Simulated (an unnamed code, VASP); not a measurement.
The cost of calculations on RbCuCl3

The system is a crystal of composition RbCuCl3. A run at the r²SCAN level (5 atoms, 5×5×5 k mesh) needed 3.5 min in VASP, with 1 MPI rank on an Intel Xeon 6975P-C (Granite Rapids).

Starting cell: 5 atoms, space group Pm-3m, edges of 5.016 Å, angles of 90°, 25.25 Å³ per atom. Relaxation of cell and atoms, computed with the unnamed code. Settings: plane waves to 420 eV with PAW; an 8×8×8 k mesh; no spin polarisation; PBE. Result: relaxed volume 23.63 Å³/atom, no gap.

Another cell: 5 atoms, space group Pm-3m, edges of 4.859 Å, angles of 90°, 22.94 Å³ per atom. Single point with populations, run with VASP 6.6.1. Settings: plane waves to 660 eV with PAW (Cl, Cu, Rb_sv); a 5×5×5 k mesh; spin-polarised. r²SCAN took 3.5 min with 1 MPI rank on an Intel Xeon 6975P-C (Granite Rapids). Result: no gap, pressure −0.4 GPa.

The time of r²SCAN includes a first step with PBE, which took 57 s.

Each step of the r²SCAN run was launched with:
    mpirun -np 1 vasp_std > vasp.out

Each time is the wall time of a single run on a host shared with other jobs, which makes it rough. The results hold for the settings shown, and need not be converged.
